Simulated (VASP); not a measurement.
# NaRh5: results and run times by method

The system is a crystal of composition NaRh5. A run at the r²SCAN level (6 atoms, 8×8×8 k mesh) finished in 15 min in VASP, with 1 MPI rank on an Intel Xeon (Emerald Rapids).

Starting cell: 6 atoms, space group P6/mmm, edges of 4.974, 4.974 and 4.144 Å, angles of 90°, 90° and 120°, 14.80 Å³ per atom. Relaxation of cell and atoms, computed with VASP 6.6.1. Settings: plane waves to 500 eV with PAW (Na_pv, Rh_pv); a 6×6×6 k mesh; no spin polarisation. PBE took 19 min with 1 MPI rank on an Intel Xeon. Result: relaxed volume 16.88 Å³/atom, no gap.

Another cell: 6 atoms, space group P6/mmm, edges of 5.058, 5.058 and 4.085 Å, angles of 90°, 90° and 120°, 15.08 Å³ per atom. Single point with forces and stress, run with VASP 6.6.1. Settings: plane waves to 550 eV with PAW (Na_pv, Rh_pv); an 8×8×8 k mesh; no spin polarisation. r²SCAN took 15 min with 1 MPI rank on an Intel Xeon (Emerald Rapids). Result: no gap, pressure 19.4 GPa.

The time of r²SCAN includes a first step with PBE, which took 4.1 min.

Each step of the r²SCAN run was launched with `mpirun -np 1 vasp_std > vasp.out`.

Each time is the wall time of a single run on a host shared with other jobs, which makes it rough. Results belong to these settings; their convergence is not shown here.
